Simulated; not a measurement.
# The cost of calculations on C5H5FN2O

C5H5FN2O (SMILES OCc1ncncc1F) has 14 atoms, and is taken here as neutral and with spin multiplicity 1. A run at the r²SCAN-D4/def2-SVP level (151 basis functions) finished in 2.4 s, on 4 threads of an Arm Neoverse V1. Every run below took under ten seconds.

Neighbour distances include: C–F 1.34 Å, C–O 1.41 Å, C–N 1.32 Å, C–C 1.39 to 1.50 Å. Single points, run with an electronic-structure code. Hardware for each run: 4 threads of an Arm Neoverse V1.

| Method | Basis | Energy (hartree) | Wall time | Notes |
| --- | --- | --- | --- | --- |
| r²SCAN-D4 | def2-SVP (151 functions) | −477.47722 | 2.4 s | no search from other starts |
| HF | STO-3G (50 functions) | −469.24575 | 0.24 s |  |

No ratio is drawn from the two times, since the runs differ in settings.

The r²SCAN-D4/def2-SVP run was launched with `dft run input.yaml --threads 4 --pin off --max-ram 7830MiB --events-out events.jsonl --progress --plain --runs-dir runs`.

Times are wall-clock times, each measured once on a shared host, where other jobs can slow it. The program was a development build of December 2026, and later builds may differ in speed. Unless noted, its times include a search for a lower state from other starts. The results hold for the settings shown, and need not be converged.
